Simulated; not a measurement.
# The cost of calculations on Al4BiAs3

The system is a crystal of composition Al4BiAs3. A run at the r²SCAN level (8 atoms, 6×4×4 k mesh) needed 29 s, on 2 threads of an Arm Neoverse V1. Every run below took under a minute.

Cell: 8 atoms, space group Amm2, edges of 4.132, 7.163 and 7.163 Å, angles of 70.6°, 90° and 90°, 24.99 Å³ per atom. Single points with forces and stress, computed with an electronic-structure code. Settings: a 6×4×4 k mesh; no spin polarisation. Hardware for each run: 2 threads of an Arm Neoverse V1.

| Method | Basis | Gap (eV) | Pressure (GPa) | Largest force (eV/Å) | Wall time | Notes |
| --- | --- | --- | --- | --- | --- | --- |
| PBE | PAW, 420 eV | 0.24 | 1.7 | 0.046 | 16 s | also bands on a path |
| r²SCAN | PAW, 500 eV | 0.66 | 0.0 | 0.004 | 29 s |  |

No ratio is drawn from the two times, since the runs differ in settings.

The r²SCAN run was launched with `dft run input.yaml --threads 2 --pin off --max-ram 3686MiB --backend cpu --events-out ev --progress --plain --runs-dir out`.

Times are wall-clock times, each measured once on a shared host, where other jobs can slow it. The times of the program are those of a development build of December 2026. Gaps are read on the k mesh, which can miss the band edges. Results belong to these settings; their convergence is not shown here.
